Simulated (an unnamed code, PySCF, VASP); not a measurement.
# GeH4: results and run times by method

The system is GeH4 in a periodic box. A run at the G₀W₀@PBE0 level (5 atoms, 1×1×1 k mesh) finished in PySCF, on 2 threads of an Intel Xeon at 2.7 GHz, building on an earlier run.

Cell: 5 atoms, edges of 12.801, 13.301 and 13.801 Å, angles of 90°. Single points, computed with the unnamed code. Settings: a 1×1×1 k mesh; no spin polarisation. Hardware for each run: one NVIDIA H100 GPU and 2 threads of an AMD EPYC 7R13 (Zen 3).

| Method | Basis | Gap (eV) | Largest force (eV/Å) | Wall time | Notes |
| --- | --- | --- | --- | --- | --- |
| PBE | PAW, 420 eV | 7.48 | 0.004 | 2.3 s | also forces |
| PBEsol | PAW, 420 eV | 7.48 | 0.059 | 1.9 s | also forces |
| r²SCAN | PAW, 500 eV | 8.44 | 0.256 | 3.8 s | also forces |
| HSE06-D3(BJ) | PAW, 420 eV | 8.61 | – | 4.3 s |  |

No ratio to PBE is drawn for r²SCAN or HSE06-D3(BJ), since the runs differ in settings. From PBE to HSE06-D3(BJ) the gap goes from 7.48 to 8.61 eV.

Another structure of this composition: 5 atoms, edges of 12.000 Å, angles of 90°. Single points, run with PySCF 2.14.0. Settings: Gaussian basis def2-svp (all-electron); a 1×1×1 k mesh; no spin polarisation; integrals read from an earlier run. Hardware for each run: 2 threads of an Intel Xeon at 2.7 GHz.

| Method | Gap (eV) | Correlation energy (eV/atom) | Notes |
| --- | --- | --- | --- |
| RPA@PBE | – | −2.183 | 9 frozen bands |
| G₀W₀@PBE0 | 15.78 | – | 9 frozen bands |

The 15.78 eV of G₀W₀@PBE0 is a quasiparticle gap; its starting point has 11.24 eV.

Cell: 5 atoms, edges of 12.801, 13.301 and 13.801 Å, angles of 90°. Single points with forces and stress, run with VASP 6.6.1. Settings: a 1×1×1 k mesh; no spin polarisation. Each run used 1 MPI rank on an AMD EPYC 7R13 (Zen 3).

| Method | Basis | Gap (eV) | Largest force (eV/Å) | Notes |
| --- | --- | --- | --- | --- |
| PBE-D4 | PAW (Ge_d, H), 410 eV | 7.49 | 0.024 |  |
| r²SCAN | PAW (Ge_d, H), 450 eV | 8.33 | 0.228 | also fields on a grid |
| HSE06-D3(BJ) | PAW (Ge_d, H), 410 eV | 8.58 | 0.190 |  |

From PBE-D4 to HSE06-D3(BJ) the gap goes from 7.49 to 8.58 eV.

Another structure of this composition, at the start: 5 atoms, edges of 12.000, 12.500 and 13.000 Å, angles of 90°. Relaxations of the atoms, run with the unnamed code. Settings: a 1×1×1 k mesh; no spin polarisation.

| Method | Basis | Gap (eV) | Wall time | Hardware |
| --- | --- | --- | --- | --- |
| PBE | PAW, 420 eV | 7.46 | 3.3 s | 6 threads, Intel Xeon 6975P-C (Granite Rapids) |
| r²SCAN | PAW, 500 eV | 8.49 | 38 s | 6 threads, AMD EPYC 7R43 (Zen 3) |

No cost ratio is given, since the runs differ in hardware and settings.

The G₀W₀@PBE0 run was launched with `OMP_NUM_THREADS=2 python -u run.py > log`.

Times are wall-clock times, each measured once on a host shared with other jobs, which makes it rough. Other jobs may have used the GPU too. The unnamed code was a development build of December 2026, and later builds may differ in speed. Gaps lie between the cell's highest filled and lowest empty level on the k mesh. The results hold for the settings shown, and need not be converged.
